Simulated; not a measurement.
# How long does CCSD(T) take for CaBr2?

CaBr2 has 3 atoms, and is taken here as neutral and with spin multiplicity 1. A run at the CCSD(T)/def2-TZVPP level (132 basis functions) took 4.6 s, on 4 threads of an Arm Neoverse V1, building on an earlier run.

Neighbour distances: Ca–Br 2.61 Å. Single points, computed with an electronic-structure code. Settings: no search from other starts; started from an earlier run. Hardware for each run: 4 threads of an Arm Neoverse V1.

| Method | Basis | Energy (hartree) | Correlation energy (hartree) | HOMO–LUMO gap (eV) | Wall time | Notes |
| --- | --- | --- | --- | --- | --- | --- |
| PBE-D4 | def2-TZVP (132 functions) | −5825.08177 | – | 3.73 | 1.1 s |  |
| r²SCAN-D4 | def2-TZVP (132 functions) | −5826.01656 | – | 4.58 | 2.9 s |  |
| HF | def2-TZVP (132 functions) | −5821.79187 | – | 10.56 | 0.95 s |  |
| B3LYP-D4 | def2-TZVP (132 functions) | −5826.15863 | – | 5.07 | 1.9 s |  |
| HSE06-D4 | def2-TZVP (132 functions) | −5825.31012 | – | 4.91 | 2.0 s |  |
| ωB97X-V | def2-TZVP (132 functions) | −5825.51928 | – | 9.62 | 5.0 s |  |
| MP2 | def2-TZVP (132 functions) | −5822.53450 | −0.74262 | – | 1.3 s | 23 frozen orbitals |
| RPA@PBE | def2-TZVP (132 functions) | −5822.85917 | −1.11189 | – | 2.2 s | 23 frozen orbitals |
| CCSD(T) | def2-TZVPP (132 functions) | −5822.58177 | −0.78989 | – | 4.6 s | 23 frozen orbitals |

No ratio to PBE-D4/def2-TZVP is drawn for the higher levels, because of different settings or a start from an earlier run.

The CCSD(T)/def2-TZVPP run was launched with `dft run in.yaml --threads 4 --pin off --events-out ev --progress --plain --max-ram 3916MiB`.

Times are wall-clock times, each measured once on a host shared with other jobs, which makes it rough. The program was a development build of December 2026, and later builds may differ in speed. Results belong to these settings; their convergence is not shown here.
